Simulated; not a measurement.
# The cost of calculations on Zn47SiO48

The system is a supercell of composition Zn47SiO48. A run at the HSE06 level (96 atoms, 1×1×1 shifted k mesh) finished in 36 s, on one NVIDIA GB200 GPU and 8 threads of an Arm Neoverse V2. Every run below took under a minute.

Cell: 96 atoms, edges of 9.690, 11.189 and 10.429 Å, angles of 90°, 11.78 Å³ per atom. Single points with forces, populations and analysis of states, run with an electronic-structure code. Settings: a 1×1×1 shifted k mesh; no spin polarisation; symmetry off. Each one ran with one NVIDIA GB200 GPU and 8 threads of an Arm Neoverse V2.

| Method | Basis | Gap (eV) | Largest force (eV/Å) | Wall time |
| --- | --- | --- | --- | --- |
| r²SCAN | PAW, 500 eV | 1.13 | 0.353 | 4.6 s |
| HSE06 | PAW, 420 eV | 1.32 | 0.470 | 36 s |

No cost ratio is given, since the runs differ in settings. At one k point in this cell, the results of HSE06 may be off.

The HSE06 run was launched with `dft run in.yaml --threads 8 --pin off --max-ram 118750MiB --runs-dir r --events-out ev --progress --plain --backend cuda --devices 0, --max-vram 170GiB`.

Each time is the wall time of a single run on a host shared with other jobs, which makes it rough. Other jobs may have used the GPU too. The program was a development build of December 2026, and later builds may differ in speed. Gaps lie between the cell's highest filled and lowest empty level on the k mesh. The results hold for the settings shown, and need not be converged.
